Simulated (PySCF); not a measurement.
# Timings for C4H4NO2: BP86 and PBE0

C4H4NO2 (SMILES [H]N=CC(=C)C(=O)[O-]) has 11 atoms, and is taken here with a charge of −1 and with spin multiplicity 1. An NMR calculation at the PBE0/pcSseg-1 level (139 basis functions) needed 14 s in PySCF, on 1 thread of an Arm Neoverse V1. Every run below took under a minute.

Neighbour distances include: C–O 1.24 Å, C–N 1.26 Å, C–C 1.33 to 1.57 Å, N–H 1.03 Å. NMR calculations with field gradients and a triplet excitation, computed with PySCF 2.14.0 (with in-house routines). Settings: density fitting. Each one ran with 1 thread of an Arm Neoverse V1.
- BP86 (6-31G, 71 functions): 11 s; mean C shielding 57.7 ppm, mean H shielding 24.71 ppm, HOMO–LUMO gap 2.13 eV
- PBE0 (pcSseg-1, 139 functions): 14 s; mean C shielding 32.0 ppm, mean H shielding 23.44 ppm, HOMO–LUMO gap 4.65 eV

No cost ratio is given, since the runs differ in settings.

Times are wall-clock times, each measured once on a host shared with other jobs, which makes it rough. The results hold for the settings shown, and need not be converged.
